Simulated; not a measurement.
# How long does CCSD(T) take for C2H4Br?

C2H4Br has 7 atoms, and is taken here with a charge of +1 and with spin multiplicity 1. A run at the CCSD(T)/def2-TZVPP level (166 basis functions) finished in 18 s, on 2 threads of an Intel Xeon 6975P-C (Granite Rapids).

Neighbour distances: C–Br 1.79 to 2.06 Å, Br–H 1.52 Å, C–H 1.09 Å. Single points, run with an electronic-structure code. Settings: def2-TZVPP (166 functions). Each run used 2 threads of an Intel Xeon 6975P-C (Granite Rapids).

| Method | Energy (hartree) | Correlation energy (hartree) | HOMO–LUMO gap (eV) | Wall time | Notes |
| --- | --- | --- | --- | --- | --- |
| PBE-D4 | −2651.69147 | – | – | 1.1 s |  |
| r²SCAN-D4 | −2652.10784 | – | – | 1.5 s |  |
| B3LYP-D4 | −2652.20816 | – | – | 1.2 s |  |
| PBE0-D4 | −2651.77178 | – | 3.42 | 1.2 s |  |
| ωB97M-V | −2651.97035 | – | – | 3.6 s |  |
| CCSD(T) | −2650.54748 | −0.67339 | – | 18 s | 11 frozen orbitals |

On like hardware and at like settings, r²SCAN-D4 took about 1.4 times as long as PBE-D4, ωB97M-V about 3.4 times and CCSD(T) about 17 times.

The CCSD(T) run was launched with `dft run in.yaml --threads 2 --pin off --events-out ev --progress --plain --max-ram 4352MiB`.

Times are wall-clock times, each measured once on a shared host, where other jobs can slow it. The program was a development build of December 2026, and later builds may differ in speed. Unless noted, its times include a search for a lower state from other starts. Results belong to these settings; their convergence is not shown here.
